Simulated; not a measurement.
# C2H2OZn: results and run times by method

C2H2OZn (SMILES O=C=[CH][ZnH]) has 6 atoms, and is taken here as neutral and with spin multiplicity 1. A run at the CCSD(T)/def2-TZVP level (153 basis functions) took 88 s, on 2 threads of an Intel Xeon at 2.5 GHz (Skylake/Cascade Lake). Every run below took under five minutes.

Neighbour distances include: Zn–C 1.92 Å, C–O 1.17 Å, C–C 1.31 Å, Zn–H 1.54 Å. Single points, run with an electronic-structure code. Each run used 2 threads of an Intel Xeon at 2.5 GHz (Skylake/Cascade Lake).
- PBE0 (def2-TZVPD, 183 functions; also forces): 10 s; energy −1931.63755 hartree, HOMO–LUMO gap 5.98 eV, dipole 1.85 D
- CCSD(T) (def2-TZVP, 153 functions; 8 frozen orbitals): 88 s; energy −1930.76070 hartree, correlation energy −1.17331 hartree

No ratio is drawn from the two times, since the runs differ in settings.

Another geometry was used too. Neighbour distances include: Zn–C 1.96 Å, C–O 1.17 Å, C–C 1.28 Å, Zn–H 1.50 Å. Single point, computed with an electronic-structure code. Settings: def2-SVP (83 functions); no search from other starts. r²SCAN-D4 took 2.7 s on 2 threads of an Intel Xeon at 2.5 GHz (Skylake/Cascade Lake). Result: energy −1931.52871 hartree.

The CCSD(T)/def2-TZVP run was launched with `dft run input.yaml --threads 2 --pin off --max-ram 4350MiB --events-out events.jsonl --progress --plain --runs-dir runs`.

Each time is the wall time of a single run on a host shared with other jobs, which makes it rough. The program was a development build of December 2026, and later builds may differ in speed. Unless noted, its times include a search for a lower state from other starts. Results belong to these settings; their convergence is not shown here.
